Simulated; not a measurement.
# The cost of calculations on Nb3O3

Nb3O3 has 6 atoms, and is taken here with a charge of −1 and with spin multiplicity 1. A run at the CCSD(T)/def2-SVPD level (171 basis functions) took 3.2 min, on 4 threads of an Intel Xeon Platinum 8175M (Skylake), building on an earlier run. Every run below took under five minutes.

Neighbour distances: Nb–Nb 2.15 to 2.84 Å, Nb–O 1.76 to 2.17 Å, O–O 1.45 Å. Single points, run with an electronic-structure code. Settings: no search from other starts. Hardware for each run: 4 threads of an Intel Xeon Platinum 8175M (Skylake).

| Method | Basis | Energy (hartree) | Correlation energy (hartree) | HOMO–LUMO gap (eV) | Wall time | Notes |
| --- | --- | --- | --- | --- | --- | --- |
| PBE-D4 | def2-TZVPD (240 functions) | −396.60546 | – | 0.61 | 4.5 s | core potential; started from an earlier run; also forces |
| r²SCAN-D4 | def2-TZVPD (240 functions) | −396.69809 | – | 0.82 | 6.5 s | core potential; started from an earlier run |
| HF | STO-3G (96 functions) | −11369.34704 | – | 7.40 | 2.7 s |  |
| HSE06-D4 | def2-TZVPD (240 functions) | −396.41155 | – | 1.21 | 5.5 s | core potential; started from an earlier run |
| PBE0-D4 | def2-TZVPD (240 functions) | −396.41978 | – | 1.90 | 8.5 s | core potential; started from an earlier run |
| ωB97X-V | def2-TZVPD (240 functions) | −396.42399 | – | 4.92 | 47 s | core potential; started from an earlier run |
| MP2 | def2-TZVPD (240 functions) | −395.71684 | −2.13942 | – | 24 s | 3 frozen orbitals; core potential; started from an earlier run |
| CCSD(T) | def2-SVPD (171 functions) | −395.01885 | −1.75285 | – | 3.2 min | 3 frozen orbitals; core potential; started from an earlier run |

No ratio to PBE-D4/def2-TZVPD is drawn for the higher levels, since the runs differ in settings. The highest filled level lies above zero in at least one run, where the extra charge is then held only by the finite basis. The T1 diagnostic reaches 0.071, so coupled cluster is less dependable here than usual.

The CCSD(T)/def2-SVPD run was launched with `dft run in.yaml --threads 4 --pin off --events-out ev --progress --plain --max-ram 4787MiB`.

Each time is the wall time of a single run on a shared host, where other jobs can slow it. The times of the program are those of a development build of December 2026. Results belong to these settings; their convergence is not shown here.
